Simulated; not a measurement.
# How long does CCSD(T) take for Ru3H6?

Ru3H6 has 9 atoms, and is taken here as neutral and with spin multiplicity 1. A run at the CCSD(T)/def2-TZVP level (156 basis functions) finished in 2.7 min, on 4 threads of an Arm Neoverse V2, building on an earlier run. Every run below took under five minutes.

Neighbour distances: Ru–Ru 2.37 Å, Ru–H 1.58 Å. Single points, run with an electronic-structure code. Settings: no search from other starts. Each run used 4 threads of an Arm Neoverse V2.

| Method | Basis | Energy (hartree) | Correlation energy (hartree) | HOMO–LUMO gap (eV) | Wall time | Notes |
| --- | --- | --- | --- | --- | --- | --- |
| PBE-D4 | def2-TZVP (156 functions) | −288.36108 | – | 0.97 | 1.8 s | core potential; started from an earlier run |
| r²SCAN-D4 | def2-TZVP (156 functions) | −288.37723 | – | 1.35 | 3.8 s | core potential; started from an earlier run |
| HF | STO-3G (87 functions) | −13196.25035 | – | 10.40 | 7.0 s |  |
| B3LYP-D4 | def2-TZVP (156 functions) | −288.35017 | – | 2.79 | 2.5 s | core potential; started from an earlier run |
| HSE06-D4 | def2-TZVP (156 functions) | −288.17615 | – | 2.48 | 2.4 s | core potential; started from an earlier run |
| ωB97X-V | def2-TZVP (156 functions) | −288.04715 | – | 7.66 | 9.5 s | core potential; started from an earlier run |
| B2PLYP | def2-TZVP (156 functions) | −287.83868 | – | – | 4.3 s | no frozen orbitals; core potential; started from an earlier run |
| RPA@PBE | def2-TZVP (156 functions) | −287.72680 | −2.33867 | – | 4.4 s | no frozen orbitals; core potential; started from an earlier run |
| CCSD(T) | def2-TZVP (156 functions) | −287.21990 | −1.67322 | – | 2.7 min | no frozen orbitals; core potential; started from an earlier run |

No ratio to PBE-D4/def2-TZVP is drawn for the higher levels, because of a start from an earlier run. The T1 diagnostic reaches 0.075, so coupled cluster is less dependable here than usual.

The CCSD(T)/def2-TZVP run was launched with `dft run in.yaml --threads 4 --pin off --events-out ev --progress --plain --max-ram 3916MiB`.

Each time is the wall time of a single run on a host shared with other jobs, which makes it rough. The program was a development build of December 2026, and later builds may differ in speed. Results belong to these settings; their convergence is not shown here.
